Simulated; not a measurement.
How long does CCSD(T) take for C2H4AlBeF?

C2H4AlBeF has 9 atoms, and is taken here as neutral and with spin multiplicity 1. A run at the CCSD(T)/def2-SVP level (89 basis functions) needed 7.2 s, on 1 thread of an Arm Neoverse V1.

Neighbour distances include: Al–F 1.90 Å, Al–C 2.04 Å, Be–Al 2.70 Å, Be–F 1.57 Å. Single points, run with an electronic-structure code. Hardware for each run: 1 thread of an Arm Neoverse V1.

Method   Basis                       Energy (hartree)  Correlation energy (hartree)  HOMO–LUMO gap (eV)  Dipole (D)  Wall time  Notes
PBE0     def2-TZVPD (215 functions)  −435.40891        –                             6.79                2.34        13 s       also forces
MP2      def2-TZVPP (210 functions)  −434.90561        −0.72193                      –                   –           6.6 s      8 frozen orbitals
CCSD(T)  def2-SVP (89 functions)     −434.46711        −0.60171                      –                   –           7.2 s      8 frozen orbitals

No ratio to PBE0/def2-TZVPD is drawn for MP2/def2-TZVPP or CCSD(T)/def2-SVP, since the runs differ in settings.

Another geometry was used too. Neighbour distances include: Al–F 1.78 Å, Al–C 2.06 Å, Be–Al 2.65 Å, Be–F 1.54 Å. Single point, computed with an electronic-structure code. Settings: def2-SVP (89 functions); no search from other starts. r²SCAN-D4 took 2.5 s on 1 thread of an Arm Neoverse V1. Result: energy −435.30099 hartree.

The CCSD(T)/def2-SVP run was launched with:
    dft run input.yaml --threads 1 --pin off --max-ram 2610MiB --events-out events.jsonl --progress --plain --runs-dir runs

Times are wall-clock times, each measured once on a host shared with other jobs, which makes it rough. The program was a development build of December 2026, and later builds may differ in speed. Unless noted, its times include a search for a lower state from other starts. The results hold for the settings shown, and need not be converged.
